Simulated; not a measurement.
# The cost of calculations on GaGeNH3F

GaGeNH3F has 7 atoms, and is taken here as neutral and with spin multiplicity 1. A run at the CCSD(T)/def2-SVP level (107 basis functions) needed 6.6 s, on 2 threads of an Intel Xeon 6975P-C (Granite Rapids). Every run below took under ten seconds.

Neighbour distances include: Ge–F 1.77 Å, Ge–N 1.84 Å, Ga–N 1.85 Å, Ga–H 1.56 Å. Single points, run with an electronic-structure code. Each run used 2 threads of an Intel Xeon 6975P-C (Granite Rapids).
- MP2 (def2-TZVPP, 200 functions; 20 frozen orbitals): 2.9 s; energy −4155.31089 hartree, correlation energy −0.92484 hartree
- CCSD(T) (def2-SVP, 107 functions; 20 frozen orbitals): 6.6 s; energy −4154.48550 hartree, correlation energy −0.81090 hartree

No ratio is drawn from the two times, since the runs differ in settings.

Another geometry was used too. Neighbour distances include: Ge–F 1.84 Å, Ge–N 1.84 Å, Ga–N 1.85 Å, Ga–H 1.56 Å. Single point, run with an electronic-structure code. Settings: def2-SVP (107 functions); no search from other starts. r²SCAN-D4 took 1.0 s on 2 threads of an Intel Xeon 6975P-C (Granite Rapids). Result: energy −4157.59996 hartree, HOMO–LUMO gap 4.18 eV.

The CCSD(T)/def2-SVP run was launched with `dft run input.yaml --threads 2 --pin off --max-ram 4350MiB --events-out events.jsonl --progress --plain --runs-dir runs`.

Each time is the wall time of a single run on a host shared with other jobs, which makes it rough. The program was a development build of December 2026, and later builds may differ in speed. Unless noted, its times include a search for a lower state from other starts. The results hold for the settings shown, and need not be converged.
